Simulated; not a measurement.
# The cost of calculations on C2H2ClNSi

C2H2ClNSi has 7 atoms, and is taken here as neutral and with spin multiplicity 1. A run at the CCSD(T)/def2-SVP level (88 basis functions) took 6.6 s, on 1 thread of an Arm Neoverse V1. Every run below took under a minute.

Neighbour distances: Si–Cl 2.03 Å, Si–C 1.69 to 1.84 Å, C–N 1.16 Å, C–H 1.09 Å. Single points, run with an electronic-structure code. Settings: def2-SVP (88 functions). Each one ran with 1 thread of an Arm Neoverse V1.

| Method | Energy (hartree) | Correlation energy (hartree) | Wall time | Notes |
| --- | --- | --- | --- | --- |
| PBE | −881.00719 | – | 2.0 s |  |
| SVWN5 | −877.71424 | – | 1.1 s |  |
| r²SCAN | −881.37285 | – | 4.2 s |  |
| HF | −879.42679 | – | 0.99 s |  |
| B3LYP | −881.53547 | – | 2.5 s |  |
| PBE0-D4 | −881.07839 | – | 2.5 s |  |
| ωB97M-V | −881.42130 | – | 12 s |  |
| B2PLYP | −881.10011 | – | 4.2 s | 13 frozen orbitals |
| MP2 | −880.06090 | −0.63411 | 1.6 s | 13 frozen orbitals |
| CCSD(T) | −880.12023 | −0.69345 | 6.6 s | 13 frozen orbitals |

At the same numerical settings on the same kind of machine, r²SCAN took about 4.0 times as long as SVWN5, PBE0-D4 about 2.4 times and B2PLYP about 4.0 times. No ratio to SVWN5 is drawn for the other higher levels, because of different settings or possibly different loads on the hosts. MP2 gives 91 % of the correlation energy of CCSD(T).

The CCSD(T) run was launched with `dft run molecule.yaml --threads 1 --pin off --max-ram 3480MiB --events-out events.jsonl --progress --plain --runs-dir runs`.

Times are wall-clock times, each measured once on a host shared with other jobs, which makes it rough. The times of the program are those of a development build of December 2026. Unless noted, its times include a search for a lower state from other starts. The results hold for the settings shown, and need not be converged.
